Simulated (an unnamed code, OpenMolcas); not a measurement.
# Timings for C4H10O: HF and B3LYP

C4H10O (SMILES CC(C)CO) has 15 atoms, and is taken here as neutral and with spin multiplicity 3, which need not be its ground state. A run at the B3LYP-D4/def2-TZVP level (215 basis functions) took 4.0 s in the unnamed code, on 8 threads of an Arm Neoverse V1.

Neighbour distances: C–O 1.42 Å, C–C 1.53 Å, O–H 0.96 Å, C–H 1.09 to 1.10 Å. Single point with forces, run with the unnamed code. Settings: def2-TZVP (215 functions); unrestricted. B3LYP-D4 took 4.0 s on 8 threads of an Arm Neoverse V1. Result: energy −233.53147 hartree, dipole 4.22 D.

Another geometry was used too. Neighbour distances: C–O 1.41 Å, C–C 1.52 Å, O–H 0.96 Å, C–H 1.09 to 1.10 Å. Single point, computed with OpenMolcas 26.06. Settings: aug-pcseg-1 (205 functions); unrestricted HF. Result: energy −231.88590 hartree, dipole 7.65 D.

The B3LYP-D4/def2-TZVP run was launched with `dft run input.yaml --threads 8 --pin off --max-ram 22528MiB --backend cpu --events-out ev --progress --plain --runs-dir out`.

Times are wall-clock times, each measured once on a host shared with other jobs, which makes it rough. The times of the unnamed code are those of a development build of December 2026. Unless noted, its times include a search for a lower state from other starts. The results hold for the settings shown, and need not be converged.
